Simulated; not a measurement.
# How long does r²SCAN take for BaYAgTe3?

The system is a crystal of composition BaYAgTe3. A run at the r²SCAN level (6 atoms, 8×8×8 k mesh) finished in 65 s, on 1 thread of an Intel Xeon 6975P-C (Granite Rapids). Every run below took under five minutes.

Starting cell: 6 atoms, space group I4mm, edges of 7.134 Å, angles of 128.1°, 128.1° and 76.5°, 36.42 Å³ per atom. Relaxation of cell and atoms, computed with an electronic-structure code. Settings: plane waves to 420 eV with PAW; a 4×4×4 k mesh; no spin polarisation. PBE took 1.9 min on 1 thread of an Intel Xeon 6975P-C (Granite Rapids). Result: relaxed volume 36.98 Å³/atom, no gap.

Another cell: 6 atoms, space group I4mm, edges of 8.530 Å, angles of 143.2°, 143.2° and 53.1°, 36.93 Å³ per atom. Single point with forces and stress, run with an electronic-structure code. Settings: plane waves to 500 eV with PAW; an 8×8×8 k mesh; no spin polarisation. r²SCAN took 65 s on 1 thread of an Intel Xeon 6975P-C (Granite Rapids). Result: no gap, pressure −0.1 GPa, largest force 0.112 eV/Å.

The r²SCAN run was launched with `dft run input.yaml --threads 1 --pin off --max-ram 2560MiB --backend cpu --events-out ev --progress --plain --runs-dir out`.

Times are wall-clock times, each measured once on a shared host, where other jobs can slow it. The program was a development build of December 2026, and later builds may differ in speed. The results hold for the settings shown, and need not be converged.
